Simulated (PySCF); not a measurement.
Timings for C6H9Cl: B97-D, PBE0 and more

C6H9Cl (SMILES C=CC(=CC)CCl) has 16 atoms, and is taken here as neutral and with spin multiplicity 1. An NMR calculation at the PBE0/pcSseg-1 level (171 basis functions) took 23 s in PySCF, on 1 thread of an Arm Neoverse V1.

Neighbour distances: C–Cl 1.80 Å, C–C 1.33 to 1.50 Å, C–H 1.08 to 1.09 Å. NMR calculations with field gradients, run with PySCF 2.14.0 (with in-house routines). Settings: density fitting. Each run used 1 thread of an Arm Neoverse V1.

Method  Basis                     Mean C shielding (ppm)  Mean H shielding (ppm)  HOMO–LUMO gap (eV)  Wall time  Notes
B97-D   6-31G (85 functions)      104.9                   28.72                   4.00                11 s       continuum solvent, chloroform; also a triplet excitation
BLYP    6-311G** (188 functions)  81.3                    27.93                   3.86                40 s       also a triplet excitation
PBE0    pcSseg-1 (171 functions)  85.0                    27.40                   5.79                23 s

No ratio to B97-D/6-31G is drawn for PBE0/pcSseg-1, since the runs differ in settings.

Times are wall-clock times, each measured once on a shared host, where other jobs can slow it. The results hold for the settings shown, and need not be converged.
